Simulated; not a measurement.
# How long does CCSD(T) take for BSi2H7O?

BSi2H7O (SMILES B[SiH](O)[SiH3]) has 11 atoms, and is taken here as neutral and with spin multiplicity 1. A run at the CCSD(T)/def2-TZVPP level (244 basis functions) took 8.5 min, on 2 threads of an Arm Neoverse V2. Every run below took under ten minutes.

Neighbour distances include: Si–Si 2.36 Å, Si–O 1.66 Å, B–Si 1.98 Å, Si–H 1.49 to 1.50 Å. Single points, run with an electronic-structure code. Hardware for each run: 2 threads of an Arm Neoverse V2.

| Method | Basis | Energy (hartree) | Correlation energy (hartree) | HOMO–LUMO gap (eV) | Dipole (D) | Wall time | Notes |
| --- | --- | --- | --- | --- | --- | --- | --- |
| BLYP-D4 | def2-TZVPP (244 functions) | −683.29801 | – | 3.08 | – | 2.8 s |  |
| revPBE-D4 | def2-TZVPP (244 functions) | −683.19143 | – | 3.10 | – | 2.6 s |  |
| B97M-V | def2-TZVPP (244 functions) | −683.16666 | – | 3.53 | – | 14 s |  |
| r²SCAN-D4 | def2-TZVPP (244 functions) | −683.21474 | – | 3.57 | 1.08 | 6.0 s | also forces |
| HSE06-D4 | def2-TZVPP (244 functions) | −682.94416 | – | 4.33 | – | 4.1 s |  |
| PBE0-D4 | def2-TZVPP (244 functions) | −682.96385 | – | 5.10 | – | 3.6 s |  |
| ωB97X-V | def2-TZVPP (244 functions) | −683.20343 | – | 9.49 | – | 11 s |  |
| B2PLYP | def2-TZVPP (244 functions) | −683.00095 | – | – | – | 7.0 s | 12 frozen orbitals |
| MP2 | def2-QZVPP (464 functions) | −682.21592 | −0.63561 | – | – | 29 s | 12 frozen orbitals |
| RPA@PBE | def2-TZVPP (244 functions) | −682.57092 | −1.07138 | – | – | 7.0 s | 12 frozen orbitals |
| CCSD(T) | def2-TZVPP (244 functions) | −682.22818 | −0.67096 | – | – | 8.5 min | 12 frozen orbitals |

On like hardware and at like settings, B2PLYP/def2-TZVPP took about 2.5 times as long as BLYP-D4/def2-TZVPP, RPA@PBE/def2-TZVPP about 2.5 times and CCSD(T)/def2-TZVPP about 180 times. No ratio to BLYP-D4/def2-TZVPP is drawn for r²SCAN-D4/def2-TZVPP or MP2/def2-QZVPP, since the runs differ in settings.

The CCSD(T)/def2-TZVPP run was launched with `dft run in.yaml --threads 2 --pin off --events-out ev --progress --plain --max-ram 4352MiB`.

Each time is the wall time of a single run on a host shared with other jobs, which makes it rough. The program was a development build of December 2026, and later builds may differ in speed. Unless noted, its times include a search for a lower state from other starts. Results belong to these settings; their convergence is not shown here.
